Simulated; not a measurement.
# What PBE and r²SCAN cost for Hf2GaSb3

The system is a crystal of composition Hf2GaSb3. A run at the r²SCAN level (6 atoms, 8×8×4 k mesh) finished in 4.7 s, on 8 threads of an Intel Xeon 6975P-C (Granite Rapids).

Cell: 6 atoms, space group P-4m2, edges of 3.908, 3.908 and 8.680 Å, angles of 90°, 22.09 Å³ per atom. Single points with forces and stress, computed with an electronic-structure code. Settings: an 8×8×4 k mesh; no spin polarisation.

| Method | Basis | Gap (eV) | Pressure (GPa) | Largest force (eV/Å) | Wall time | Hardware |
| --- | --- | --- | --- | --- | --- | --- |
| PBE | PAW, 420 eV | none | 1.7 | 0.028 | 11 s | 8 threads, Intel Xeon at 2.5 GHz (Skylake/Cascade Lake) |
| r²SCAN | PAW, 500 eV | none | 0.1 | 0.025 | 4.7 s | 8 threads, Intel Xeon 6975P-C (Granite Rapids) |

No cost ratio is given, since the runs differ in hardware and settings.

The r²SCAN run was launched with `dft run input.yaml --threads 8 --pin off --max-ram 15360MiB --backend cpu --events-out ev --progress --plain --runs-dir out`.

Each time is the wall time of a single run on a host shared with other jobs, which makes it rough. The times of the program are those of a development build of December 2026. Results belong to these settings; their convergence is not shown here.
